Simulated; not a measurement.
# What PBE and HSE06 cost for BeB63N63

The system is a supercell of composition BeB63N63 with a charge of −1 per cell. A run at the HSE06 level (127 atoms, 1×1×1 shifted k mesh) took 56 s, on one NVIDIA H100 GPU and 4 threads of an AMD EPYC 7R13 (Zen 3), building on an earlier run. Every run below took under a minute.

Cell: 127 atoms, edges of 10.251 Å, angles of 60°, 6.00 Å³ per atom. Single points with forces, run with an electronic-structure code. Settings: spin-polarised; total moment held. Each one ran with one NVIDIA H100 GPU and 4 threads of an AMD EPYC 7R13 (Zen 3).

| Method | Basis | k mesh | Gap (eV) | Largest force (eV/Å) | Net moment (μB) | Wall time | Notes |
| --- | --- | --- | --- | --- | --- | --- | --- |
| PBE | PAW (an earlier set), 420 eV | 2×2×2 shifted | 0.78 | 0.200 | 1.00 | 22 s | started from an earlier run; also populations, field gradients and analysis of states |
| r²SCAN | PAW (an earlier set), 500 eV | 1×1×1 shifted | 1.39 | 0.140 | 1.00 | 10 s |  |
| HSE06 | PAW (an earlier set), 420 eV | 1×1×1 shifted | 1.91 | 0.138 | 1.00 | 56 s | started from an earlier run; also populations, field gradients and analysis of states |

No ratio to PBE is drawn for r²SCAN or HSE06, since the runs differ in settings.

Times are wall-clock times, each measured once on a host shared with other jobs, which makes it rough. Other jobs may have used the GPU too. The times of the program are those of a development build of December 2026. With spin, its times can include a search for a lower state. Gaps lie between the cell's highest filled and lowest empty level on the k mesh. The 1×1×1 mesh is coarse, and a denser one would cost more. The results hold for the settings shown, and need not be converged.
